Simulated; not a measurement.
Timings for CH6ClGaSi: HF and r²SCAN

CH6ClGaSi (SMILES [CH3][GaH-]1[SiH2][Cl+]1) has 10 atoms, and is taken here as neutral and with spin multiplicity 1. A run at the r²SCAN-D4/def2-SVP level (112 basis functions) took 2.6 s, on 2 threads of an Intel Xeon Platinum 8259CL (Cascade Lake). Every run below took under ten seconds.

Neighbour distances include: Ga–Cl 2.29 Å, Ga–Si 2.42 Å, Ga–C 2.02 Å, Si–Cl 2.37 Å. Single points, computed with an electronic-structure code. Hardware for each run: 2 threads of an Intel Xeon Platinum 8259CL (Cascade Lake).

Method     Basis                     Energy (hartree)  HOMO–LUMO gap (eV)  Wall time  Notes
r²SCAN-D4  def2-SVP (112 functions)  −2715.67945       4.13                2.6 s      no search from other starts
HF         STO-3G (47 functions)     −2682.00008       –                   0.42 s

No ratio is drawn from the two times, since the runs differ in settings.

The r²SCAN-D4/def2-SVP run was launched with:
    dft run input.yaml --threads 2 --pin off --max-ram 4350MiB --events-out events.jsonl --progress --plain --runs-dir runs

Each time is the wall time of a single run on a host shared with other jobs, which makes it rough. The times of the program are those of a development build of December 2026. Unless noted, its times include a search for a lower state from other starts. The results hold for the settings shown, and need not be converged.
